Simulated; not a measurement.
C3H6Cl2Si2: results and run times by method

C3H6Cl2Si2 (SMILES [SiH3]C#C[SiH](Cl)CCl) has 13 atoms, and is taken here as neutral and with spin multiplicity 1. A run at the CCSD(T)/def2-SVP level (144 basis functions) finished in 11 s, on 4 threads of an Intel Xeon Platinum 8375C (Ice Lake).

Neighbour distances include: Si–Cl 2.09 Å, C–Cl 1.81 Å, Si–C 1.83 to 1.89 Å, C–C 1.24 Å. Single points, computed with an electronic-structure code. Each one ran with 4 threads of an Intel Xeon Platinum 8375C (Ice Lake).

Method   Basis                       Energy (hartree)  Correlation energy (hartree)  Wall time  Notes
MP2      def2-TZVPP (345 functions)  −1615.16206       −1.08781                      8.4 s      23 frozen orbitals
CCSD(T)  def2-SVP (144 functions)    −1614.36629       −0.94831                      11 s       23 frozen orbitals

No ratio is drawn from the two times, since the runs differ in settings.

Another geometry was used too. Neighbour distances include: Si–Cl 2.03 Å, C–Cl 1.79 Å, Si–C 1.85 to 1.92 Å, C–C 1.21 Å. Single point, computed with an electronic-structure code. Settings: def2-SVP (144 functions); no search from other starts. r²SCAN-D4 took 1.2 s on 4 threads of an Intel Xeon Platinum 8375C (Ice Lake). Result: energy −1616.57699 hartree.

The CCSD(T)/def2-SVP run was launched with:
    dft run input.yaml --threads 4 --pin off --max-ram 7830MiB --events-out events.jsonl --progress --plain --runs-dir runs

Times are wall-clock times, each measured once on a shared host, where other jobs can slow it. The times of the program are those of a development build of December 2026. Unless noted, its times include a search for a lower state from other starts. The results hold for the settings shown, and need not be converged.
